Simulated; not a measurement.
# What r²SCAN and PBE0 cost for CH5Cl2InO

CH5Cl2InO (SMILES [CH3][In-]([OH2+])([Cl])[Cl]) has 10 atoms, and is taken here as neutral and with spin multiplicity 3, which need not be its ground state. A run at the PBE0/def2-SVPD level (169 basis functions) took 33 s, on 2 threads of an Intel Xeon Platinum 8259CL (Cascade Lake). Every run below took under a minute.

Neighbour distances include: In–Cl 2.39 Å, In–O 2.34 Å, In–C 2.13 Å, O–H 0.97 Å. Single point, computed with an electronic-structure code. Settings: def2-SVPD (169 functions); unrestricted; core potential. PBE0 took 33 s on 2 threads of an Intel Xeon Platinum 8259CL (Cascade Lake). Result: energy −1226.02427 hartree.

Another geometry was used too. Neighbour distances include: In–Cl 2.33 Å, In–O 2.48 Å, In–C 2.22 Å, O–H 0.96 to 0.97 Å. Single point, run with an electronic-structure code. Settings: def2-SVP (115 functions); unrestricted; no search from other starts; core potential. r²SCAN-D4 took 6.9 s on 2 threads of an Intel Xeon Platinum 8259CL (Cascade Lake). Result: energy −1226.39509 hartree.

The PBE0/def2-SVPD run was launched with `dft run input.yaml --threads 2 --pin off --max-ram 5220MiB --events-out events.jsonl --progress --plain --runs-dir runs`.

Each time is the wall time of a single run on a shared host, where other jobs can slow it. The program was a development build of December 2026, and later builds may differ in speed. Unless noted, its times include a search for a lower state from other starts. Results belong to these settings; their convergence is not shown here.
